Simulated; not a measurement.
# How long does r²SCAN take for GaAlSiNH3?

GaAlSiNH3 has 7 atoms, and is taken here as neutral and with spin multiplicity 1. A run at the r²SCAN-D4/def2-SVP level (97 basis functions) needed 3.0 s, on 1 thread of an Intel Xeon Platinum 8259CL (Cascade Lake). Every run below took under ten seconds.

Neighbour distances include: Ga–N 1.94 Å, Al–Si 2.46 Å, Si–N 1.73 Å, Al–N 1.85 Å. Single points, run with an electronic-structure code. Hardware for each run: 1 thread of an Intel Xeon Platinum 8259CL (Cascade Lake).

| Method | Basis | Energy (hartree) | Wall time | Notes |
| --- | --- | --- | --- | --- |
| r²SCAN-D4 | def2-SVP (97 functions) | −2512.78621 | 3.0 s | no search from other starts |
| HF | STO-3G (44 functions) | −2480.92180 | 2.3 s |  |

No ratio is drawn from the two times, since the runs differ in settings.

The r²SCAN-D4/def2-SVP run was launched with `dft run input.yaml --threads 1 --pin off --max-ram 2610MiB --events-out events.jsonl --progress --plain --runs-dir runs`.

Each time is the wall time of a single run on a host shared with other jobs, which makes it rough. The program was a development build of December 2026, and later builds may differ in speed. Unless noted, its times include a search for a lower state from other starts. The results hold for the settings shown, and need not be converged.
